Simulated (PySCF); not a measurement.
# Timings for CmO2: HF and B3LYP

CmO2 has 3 atoms, and is taken here with a charge of −1 and with spin multiplicity 8, which need not be its ground state. A run at the B3LYP level (115 basis functions) needed 5.0 s in PySCF, on 4 threads of an AMD EPYC 7R43 (Zen 3), building on an earlier run.

Neighbour distances: Cm–O 1.87 Å. Single points with forces, computed with PySCF 2.14.0. Settings: Cm Stuttgart RSC 1997 with ECP60, O def2-SVP (115 functions); unrestricted; density fitting; started from an earlier run. Each one ran with 4 threads of an AMD EPYC 7R43 (Zen 3).
- HF: 3.2 s; energy −786.63963 hartree
- B3LYP: 5.0 s; energy −789.50246 hartree

No ratio is drawn from the two times, because of a start from an earlier run. The highest filled level lies above zero in at least one run, where the extra charge is then held only by the finite basis. ⟨S²⟩ of the unrestricted determinant reaches 16.40, against 15.75 for a pure spin state.

The B3LYP run was launched with `OMP_NUM_THREADS=4 python run.py`.

Each time is the wall time of a single run on a host shared with other jobs, which makes it rough. Results belong to these settings; their convergence is not shown here.
